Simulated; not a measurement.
# Timings for C51H42N2: PBE, PBE0 and more

C51H42N2 (SMILES CN(C)c1ccc(C=Cc2ccc(C=Cc3ccc(C=Cc4ccc(C=Cc5ccc(C=Cc6ccc(C=CC#N)cc6)cc5)cc4)cc3)cc2)cc1) has 95 atoms, and is taken here as neutral and with spin multiplicity 1. A run at the PBE0-D4/def2-SVP level (952 basis functions) finished in 13 s, on one NVIDIA H100 GPU and 4 threads of an AMD EPYC 7R13 (Zen 3), building on an earlier run. Every run below took under a minute.

Neighbour distances: C–N 1.18 to 1.45 Å, C–C 1.37 to 1.46 Å, C–H 1.10 to 1.11 Å. Single points, computed with an electronic-structure code. Settings: def2-SVP (952 functions); no search from other starts; density fitting; started from an earlier run. Each run used one NVIDIA H100 GPU and 4 threads of an AMD EPYC 7R13 (Zen 3).

| Method | Energy (hartree) | HOMO–LUMO gap (eV) | Dipole (D) | Wall time | Notes |
| --- | --- | --- | --- | --- | --- |
| PBE-D4 | −2074.16670 | 1.09 | – | 8.5 s |  |
| r²SCAN-D4 | −2075.49603 | 1.20 | 15.32 | 17 s | also forces |
| PBE0-D4 | −2074.33590 | 2.35 | – | 13 s |  |

No ratio to PBE-D4 is drawn for r²SCAN-D4 or PBE0-D4, because of different settings or a start from an earlier run.

The PBE0-D4 run was launched with `dft run in.yaml --threads 4 --pin off --events-out ev --progress --plain --max-ram 66560MiB --backend cuda --devices 0, --max-vram 37GiB`.

Each time is the wall time of a single run on a shared host, where other jobs can slow it. Other jobs may have used the GPU too. The times of the program are those of a development build of December 2026. Results belong to these settings; their convergence is not shown here.
